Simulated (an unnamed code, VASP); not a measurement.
# Timings for IrZn: r²SCAN

The system is a crystal of composition IrZn. A relaxation of cell and atoms at the r²SCAN level (2 atoms, 6×6×6 k mesh) needed 11 s in the unnamed code, on 1 thread of an Arm Neoverse V1.

Starting cell: 2 atoms, space group Pm-3m, edges of 3.081 Å, angles of 90°, 14.62 Å³ per atom. Relaxation of cell and atoms, computed with the unnamed code. Settings: plane waves to 500 eV with PAW; a 6×6×6 k mesh; no spin polarisation. r²SCAN took 11 s on 1 thread of an Arm Neoverse V1. Result: relaxed volume 13.50 Å³/atom, no gap.

Starting cell: 2 atoms, space group Pm-3m, edges of 3.012 Å, angles of 90°, 13.66 Å³ per atom. Relaxation of cell and atoms, run with VASP 6.6.1. Settings: plane waves to 500 eV with PAW (Ir, Zn); a 14×14×14 k mesh; no spin polarisation; PBE. Result: relaxed volume 14.00 Å³/atom, no gap.

The r²SCAN run was launched with `dft run input.yaml --threads 1 --pin off --max-ram 2560MiB --backend cpu --events-out ev --progress --plain --runs-dir out`.

Each time is the wall time of a single run on a shared host, where other jobs can slow it. The unnamed code was a development build of December 2026, and later builds may differ in speed. The results hold for the settings shown, and need not be converged.
